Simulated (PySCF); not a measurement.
How long does PBE0 take for C3ErN3?

C3ErN3 has 7 atoms, and is taken here as neutral and with spin multiplicity 1. A run at the PBE0 level (117 basis functions) finished in 4.9 s in PySCF, on 2 threads of an Intel Xeon 6975P-C (Granite Rapids), building on an earlier run.

Neighbour distances: Er–C 2.32 Å, C–N 1.18 Å. Single points with forces, run with PySCF 2.14.0. Settings: Er lcecp-1-SVP with ECP57, C def2-SVP, N def2-SVP (117 functions); density fitting; 11 f electrons in the core, outside the multiplicity; started from an earlier run. Each one ran with 2 threads of an Intel Xeon 6975P-C (Granite Rapids).

Method  Energy (hartree)  HOMO–LUMO gap (eV)  Wall time
PBE     −316.26938        3.71                5.0 s
M06-L   −316.56179        4.68                7.9 s
r²SCAN  −316.44068        4.60                7.4 s
PBE0    −316.24477        6.18                4.9 s

No ratio to PBE is drawn for M06-L, r²SCAN or PBE0, because of a start from an earlier run.

The PBE0 run was launched with:
    OMP_NUM_THREADS=2 python run.py

Each time is the wall time of a single run on a shared host, where other jobs can slow it. The results hold for the settings shown, and need not be converged.
